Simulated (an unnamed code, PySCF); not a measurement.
C5H5F: results and run times by method

C5H5F (SMILES C=C(F)C#CC) has 11 atoms, and is taken here as neutral and with spin multiplicity 1. A run at the CCSD(T)/def2-TZVPP level (256 basis functions) needed 3.5 min in the unnamed code, on 4 threads of an Arm Neoverse V1.

Neighbour distances: C–F 1.35 Å, C–C 1.20 to 1.45 Å, C–H 1.08 to 1.09 Å. Single points, run with the unnamed code. Each one ran with 4 threads of an Arm Neoverse V1.

Method     Basis                       Energy (hartree)  Correlation energy (hartree)  HOMO–LUMO gap (eV)  Dipole (D)  Wall time  Notes
PBE-D4     def2-TZVPP (256 functions)  −293.06969        –                             4.22                2.24        2.5 s      also forces
r²SCAN-D4  def2-TZVPP (256 functions)  −293.25449        –                             4.56                2.32        4.4 s      also forces
B3LYP-D4   def2-TZVPP (256 functions)  −293.43328        –                             5.79                2.29        4.8 s      also forces
PBE0-D4    def2-TZVPP (256 functions)  −293.08292        –                             6.21                –           2.6 s
ωB97X-V    def2-TZVPP (256 functions)  −293.31665        –                             10.60               –           7.0 s
B2PLYP     def2-TZVPP (256 functions)  −293.18700        –                             –                   –           6.5 s      6 frozen orbitals
MP2        def2-QZVPP (492 functions)  −292.84075        −1.10732                      –                   –           25 s       6 frozen orbitals
CCSD(T)    def2-TZVPP (256 functions)  −292.83014        −1.10912                      –                   –           3.5 min    6 frozen orbitals

With matching settings and hardware, r²SCAN-D4/def2-TZVPP took about 1.8 times as long as PBE-D4/def2-TZVPP, and B3LYP-D4/def2-TZVPP about 2.0 times. No ratio to PBE-D4/def2-TZVPP is drawn for the other higher levels, since the runs differ in settings.

Another geometry was used too. Neighbour distances: C–F 1.36 Å, C–C 1.20 to 1.44 Å, C–H 1.07 to 1.09 Å. TDDFT calculations with polarisability, computed with PySCF 2.14.0 (with in-house routines). Settings: def2-SVPD (163 functions); density fitting. Hardware for each run: 1 thread of an Arm Neoverse V1.

Method  Lowest singlet excitation (eV)  HOMO–LUMO gap (eV)  Notes
BLYP    5.17                            4.21                1 singlet and 5 triplets; continuum solvent, dimethylsulfoxide
PBE0    5.57                            6.21                6 singlets and 2 triplets; also fields on a grid

The CCSD(T)/def2-TZVPP run was launched with:
    dft run in.yaml --threads 4 --pin off --events-out ev --progress --plain --max-ram 10444MiB

Each time is the wall time of a single run on a host shared with other jobs, which makes it rough. The times of the unnamed code are those of a development build of December 2026. Unless noted, its times include a search for a lower state from other starts. Results belong to these settings; their convergence is not shown here.
